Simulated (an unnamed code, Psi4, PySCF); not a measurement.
# Timings for CH2FO: PBE, CCSD(T) and more

CH2FO (SMILES [O]CF) has 5 atoms, and is taken here as neutral and with spin multiplicity 2. A run at the CCSD(T)/def2-TZVPP level (121 basis functions) took 2.5 s in the unnamed code, on one NVIDIA H100 GPU and 2 threads of an AMD EPYC 7R13 (Zen 3).

Neighbour distances: C–F 1.38 Å, C–O 1.30 Å, C–H 1.11 Å. Single points, computed with the unnamed code. Settings: STO-3G (17 functions); unrestricted. Each one ran with 1 thread of an Arm Neoverse V2.

| Method | Energy (hartree) | Correlation energy (hartree) | Wall time | Notes |
| --- | --- | --- | --- | --- |
| PBE | −211.08088 | – | 1.7 s |  |
| revPBE | −211.25720 | – | 1.9 s |  |
| r²SCAN | −211.24317 | – | 3.9 s |  |
| HF | −210.40053 | – | 0.12 s |  |
| B3LYP | −211.29604 | – | 1.6 s |  |
| PBE0 | −211.12401 | – | 1.6 s |  |
| ωB97M-V | −211.30838 | – | 21 s |  |
| B2PLYP | −211.03828 | – | 1.8 s | 3 frozen orbitals |
| MP2 | −210.47975 | −0.07922 | 0.12 s | 3 frozen orbitals |
| RPA@PBE | −210.57039 | −0.22110 | 2.5 s | 3 frozen orbitals |
| CCSD(T) | −210.50929 | −0.10875 | 0.24 s | 3 frozen orbitals |
| CCSDT | −210.50988 | −0.10935 | 1.0 s | 3 frozen orbitals |
| CCSDT(Q) | −210.50992 | −0.10939 | 1.4 s | 3 frozen orbitals |
| CCSDTQ | −210.50992 | −0.10939 | 97 s | 3 frozen orbitals |
| full CI | −210.50991 | – | 17 s | 3 frozen orbitals |

No ratio to PBE is drawn for the higher levels, because of different settings or searches for a lower state. CCSDTQ lies 0.63 millihartree below CCSD(T).

The geometry is the same as above. Single points, computed with Psi4 1.11. Settings: unrestricted.

| Method | Basis | Energy (hartree) | Correlation energy (hartree) | Dipole (D) | Hardware | Notes |
| --- | --- | --- | --- | --- | --- | --- |
| BP86 | aug-cc-pVDZ (87 functions) | −214.33375 | – | 2.21 | 1 thread, Intel Xeon Platinum 8375C (Ice Lake) |  |
| B3LYP | 6-31G* (49 functions) | −214.29249 | – | 2.02 | 1 thread, Intel Xeon at 2.5 GHz (Skylake/Cascade Lake) | Cartesian functions; also forces |
| PTPSS | aug-cc-pCVDZ (99 functions) | −214.28747 | – | – | 1 thread, Intel Xeon at 2.5 GHz (Skylake/Cascade Lake) | 3 frozen orbitals; sfX2C; density fitting; density fitting for correlation |
| MP2 | 6-311+G** (78 functions) | −213.85644 | −0.50909 | – | 1 thread, Intel Xeon Platinum 8259CL (Cascade Lake) | 3 frozen orbitals |
| MP3 | aug-cc-pVDZ (87 functions) | −213.83157 | −0.51777 | – | 1 thread, AMD EPYC 7R43 (Zen 3) | 3 frozen orbitals |
| CCSD(T) | STO-3G (17 functions) | −210.50929 | −0.10875 | – | 1 thread, Intel Xeon 6975P-C (Granite Rapids) | 3 frozen orbitals |

No ratio to BP86/aug-cc-pVDZ is drawn for the higher levels, since the runs differ in hardware and settings.

The geometry is the same as above. Single points, computed with PySCF 2.14.0. Settings: STO-3G (17 functions); unrestricted. Hardware for each run: 1 thread of an Arm Neoverse V1.

| Method | Energy (hartree) | Correlation energy (hartree) | Dipole (D) | Notes |
| --- | --- | --- | --- | --- |
| PBE | −211.08088 | – | 1.28 |  |
| r²SCAN | −211.24317 | – | 1.26 |  |
| PBE0 | −211.12401 | – | 1.26 |  |
| B2PLYP | −211.03828 | – | – | 3 frozen orbitals |
| MP2 | −210.47975 | −0.07922 | – | 3 frozen orbitals |
| CISD | −210.50362 | −0.10309 | – | 3 frozen orbitals |
| CCSD(T) | −210.50929 | −0.10876 | – | 3 frozen orbitals |
| CCSDT | −210.50988 | −0.10935 | – | 3 frozen orbitals |

CCSDT lies 0.59 millihartree below CCSD(T).

Neighbour distances: C–F 1.38 Å, C–O 1.30 Å, C–H 1.11 Å. Single points, computed with the unnamed code. Settings: def2-TZVPP (121 functions); unrestricted.

| Method | Energy (hartree) | Correlation energy (hartree) | Wall time | Hardware | Notes |
| --- | --- | --- | --- | --- | --- |
| revPBE-D4 | −214.33741 | – | 2.3 s | 2 threads, AMD EPYC 7R13 (Zen 3) |  |
| CCSD(T) | −214.02791 | −0.65036 | 2.5 s | 1 × NVIDIA H100 + 2 threads, AMD EPYC 7R13 (Zen 3) | 3 frozen orbitals |

No cost ratio is given, since the runs differ in hardware and settings.

The CCSD(T)/def2-TZVPP run was launched with `dft run in.yaml --threads 2 --pin off --events-out ev --progress --plain --max-ram 20480MiB --backend cuda --devices 0, --max-vram 18GiB`.

Each time is the wall time of a single run on a shared host, where other jobs can slow it. Other jobs may have used the GPU too. The unnamed code was a development build of December 2026, and later builds may differ in speed. Unless noted, its times include a search for a lower state from other starts. Results belong to these settings; their convergence is not shown here.
